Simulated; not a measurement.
# The cost of calculations on Na2Li3

Na2Li3 has 5 atoms, and is taken here with a charge of +1 and with spin multiplicity 3, which need not be its ground state. A run at the CCSD(T)/def2-TZVPP level (121 basis functions) took 33 s, on 4 threads of an Arm Neoverse V2, building on an earlier run. Every run below took under a minute.

Neighbour distances: Na–Li 3.20 to 3.46 Å, Li–Li 2.82 to 2.83 Å. Single points, computed with an electronic-structure code. Settings: unrestricted; no search from other starts; started from an earlier run. Hardware for each run: 4 threads of an Arm Neoverse V2.

| Method | Basis | Energy (hartree) | Correlation energy (hartree) | Wall time | Notes |
| --- | --- | --- | --- | --- | --- |
| PBE | def2-TZVP (106 functions) | −346.65996 | – | 1.5 s |  |
| r²SCAN | def2-TZVP (106 functions) | −346.88207 | – | 3.4 s |  |
| HF | def2-TZVP (106 functions) | −345.90167 | – | 0.80 s |  |
| HSE06 | def2-TZVP (106 functions) | −346.68926 | – | 2.0 s |  |
| r²SCANh | def2-TZVP (106 functions) | −346.87598 | – | 3.6 s |  |
| ωB97M-V | def2-TZVP (106 functions) | −346.88001 | – | 6.0 s |  |
| MP2 | def2-TZVP (106 functions) | −346.34851 | −0.44681 | 0.60 s | 2 frozen orbitals |
| RPA@PBE | def2-TZVP (106 functions) | −346.66024 | −0.77596 | 2.0 s | 2 frozen orbitals |
| CCSD(T) | def2-TZVPP (121 functions) | −346.40422 | −0.49942 | 33 s | 2 frozen orbitals |

No ratio to PBE/def2-TZVP is drawn for the higher levels, because of different settings or a start from an earlier run. ⟨S²⟩ of the unrestricted determinant reaches 2.21, against 2.00 for a pure spin state.

The CCSD(T)/def2-TZVPP run was launched with `dft run in.yaml --threads 4 --pin off --events-out ev --progress --plain --max-ram 3916MiB`.

Each time is the wall time of a single run on a host shared with other jobs, which makes it rough. The times of the program are those of a development build of December 2026. Results belong to these settings; their convergence is not shown here.
